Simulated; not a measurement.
# Timings for GaAlBSiH4: HF and r²SCAN

GaAlBSiH4 has 8 atoms, and is taken here with a charge of +1 and with spin multiplicity 1. A run at the r²SCAN-D4/def2-SVP level (102 basis functions) needed 2.6 s, on 2 threads of an Intel Xeon Platinum 8259CL (Cascade Lake). Every run below took under ten seconds.

Neighbour distances include: Al–Si 2.80 Å, B–Si 1.84 Å, Al–B 2.04 Å, Si–H 1.49 Å. No bond of normal length joins AlBSiH4 and Ga, which come within 2.55 Å. Single points, computed with an electronic-structure code. Hardware for each run: 2 threads of an Intel Xeon Platinum 8259CL (Cascade Lake).
- r²SCAN-D4 (def2-SVP, 102 functions; no search from other starts): 2.6 s; energy −2483.14569 hartree, HOMO–LUMO gap 1.76 eV
- HF (STO-3G, 45 functions): 2.7 s; energy −2451.79596 hartree

No cost ratio is given, since the runs differ in settings.

The r²SCAN-D4/def2-SVP run was launched with `dft run input.yaml --threads 2 --pin off --max-ram 4350MiB --events-out events.jsonl --progress --plain --runs-dir runs`.

Each time is the wall time of a single run on a shared host, where other jobs can slow it. The times of the program are those of a development build of December 2026. Unless noted, its times include a search for a lower state from other starts. The results hold for the settings shown, and need not be converged.
